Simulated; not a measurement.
HfAl47O72: results and run times by method

The system is a supercell of composition HfAl47O72. A run at the HSE06 level (120 atoms, 1×1×1 shifted k mesh) took 82 s, on one NVIDIA GB300 GPU and 8 threads of an Arm Neoverse V2. Every run below took under five minutes.

Cell: 120 atoms, edges of 9.548, 9.548 and 13.014 Å, angles of 90°, 90° and 120°, 8.56 Å³ per atom. Single points with forces, populations and analysis of states, computed with an electronic-structure code. Settings: a 1×1×1 shifted k mesh; spin-polarised; symmetry off. Each one ran with one NVIDIA GB300 GPU and 8 threads of an Arm Neoverse V2.

Method  Basis        Gap (eV)  Largest force (eV/Å)  Net moment (μB)  Wall time
r²SCAN  PAW, 500 eV  1.02      0.194                 1.00             12 s
HSE06   PAW, 420 eV  1.88      0.265                 1.00             82 s

No cost ratio is given, since the runs differ in settings.

The HSE06 run was launched with:
    dft run in.yaml --threads 8 --pin off --max-ram 118750MiB --runs-dir r --events-out ev --progress --plain --backend cuda --devices 0,

Each time is the wall time of a single run on a shared host, where other jobs can slow it. Other jobs may have used the GPU too. The times of the program are those of a development build of December 2026. With spin, its times can include a search for a lower state. Gaps lie between the cell's highest filled and lowest empty level on the k mesh. The 1×1×1 mesh is coarse, and a denser one would cost more. Results belong to these settings; their convergence is not shown here.
